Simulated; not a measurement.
# Timings for PHS: PBE, MP2 and more

PHS (SMILES P=S) has 3 atoms, and is taken here as neutral and with spin multiplicity 1. A geometry optimisation at the MP2/def2-TZVPP level (98 basis functions) took 33 s, on 1 thread of an Intel Xeon at 2.5 GHz (Skylake/Cascade Lake). Every run below took under a minute.

Neighbour distances at the start: P–S 1.92 Å, P–H 1.44 Å. Geometry optimisations, run with an electronic-structure code.
- PBE-D4 (def2-TZVPP, 98 functions): 2.5 s on 2 threads of an Intel Xeon 6975P-C (Granite Rapids); energy −739.82626 hartree, dipole 1.27 D
- r²SCAN-D4 (def2-TZVPP, 98 functions): 4.6 s on 2 threads of an Intel Xeon 6975P-C (Granite Rapids); energy −740.09430 hartree, dipole 1.33 D
- B3LYP-D4 (def2-TZVPP, 98 functions): 2.5 s on 2 threads of an Intel Xeon 6975P-C (Granite Rapids); energy −740.19095 hartree, dipole 1.38 D
- B2PLYP (def2-TZVPP, 98 functions; 10 frozen orbitals): 6.0 s on 2 threads of an Intel Xeon 6975P-C (Granite Rapids); energy −739.90097 hartree
- MP2 (def2-TZVPP, 98 functions; 10 frozen orbitals): 33 s on 1 thread of an Intel Xeon at 2.5 GHz (Skylake/Cascade Lake); energy −739.16916 hartree, correlation energy −0.31454 hartree
- CCSD(T) (cc-pV(T+d)Z; 10 frozen orbitals): 26 s on 2 threads of a virtual AMD Turin (Zen 5); energy −739.23234 hartree, correlation energy −0.36444 hartree

No ratio to PBE-D4/def2-TZVPP is drawn for the higher levels, because of different hardware or settings or possibly different numbers of steps.

The MP2/def2-TZVPP run was launched with `dft run input.yaml --threads 1 --pin off --max-ram 2560MiB --backend cpu --events-out ev --progress --plain --runs-dir out`.

Each time is the wall time of a single run on a host shared with other jobs, which makes it rough. The program was a development build of December 2026, and later builds may differ in speed. Unless noted, its times include a search for a lower state from other starts. The results hold for the settings shown, and need not be converged.
